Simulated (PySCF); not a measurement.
# VCl4 at 4 levels of theory: results, times and hardware

VCl4 (SMILES [Cl][V-2]([Cl])([Cl])[Cl]) has 5 atoms, and is taken here with a charge of −2 and with spin multiplicity 4, which need not be its ground state. A run at the B2PLYP/def2-TZVP level (193 basis functions) took 4.6 min in PySCF, on 1 thread of an Arm Neoverse V2. Every run below took under five minutes.

Neighbour distances: V–Cl 2.24 to 2.35 Å. Single points, computed with PySCF 2.14.0. Settings: unrestricted. Each one ran with 1 thread of an Arm Neoverse V2.
- HF (def2-SVP, 103 functions; also forces): 12 s; energy −2780.42902 hartree
- B3LYP (6-31G*, 106 functions; also forces): 1.9 min; energy −2784.95087 hartree
- PBE0 (def2-SVP, 103 functions; also forces): 82 s; energy −2783.49924 hartree
- B2PLYP (def2-TZVP, 193 functions; 25 frozen orbitals): 4.6 min; energy −2784.38897 hartree

On like hardware and at like settings, PBE0/def2-SVP took about 6.8 times as long as HF/def2-SVP. No ratio to HF/def2-SVP is drawn for B3LYP/6-31G* or B2PLYP/def2-TZVP, since the runs differ in settings. The highest filled level lies above zero in at least one run, where the extra charge is then held only by the finite basis.

The B2PLYP/def2-TZVP run was launched with `OMP_NUM_THREADS=1 python input.py`.

Each time is the wall time of a single run on a shared host, where other jobs can slow it. Results belong to these settings; their convergence is not shown here.
